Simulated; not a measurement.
# How long does r²SCAN take for Lu2AgCd?

The system is a crystal of composition Lu2AgCd. A relaxation of cell and atoms at the r²SCAN level (4 atoms, 12×12×12 k mesh) needed 3.6 min, on 1 thread of an Arm Neoverse V1.

Starting cell: 4 atoms, space group Fm-3m, edges of 5.072 Å, angles of 60°, 23.07 Å³ per atom. Relaxations of cell and atoms, computed with an electronic-structure code. Settings: a 12×12×12 k mesh; no spin polarisation.

| Method | Basis | Relaxed volume (Å³/atom) | Gap (eV) | Wall time | Hardware |
| --- | --- | --- | --- | --- | --- |
| PBE | PAW, 420 eV | 23.79 | none | 98 s | 1 thread, Arm Neoverse V2 |
| r²SCAN | PAW, 500 eV | 23.17 | none | 3.6 min | 1 thread, Arm Neoverse V1 |

No ratio is drawn from the two times, since the runs differ in hardware and settings.

The r²SCAN run was launched with `dft run input.yaml --threads 1 --pin off --max-ram 2560MiB --backend cpu --events-out ev --progress --plain --runs-dir out`.

Times are wall-clock times, each measured once on a host shared with other jobs, which makes it rough. The program was a development build of December 2026, and later builds may differ in speed. Results belong to these settings; their convergence is not shown here.
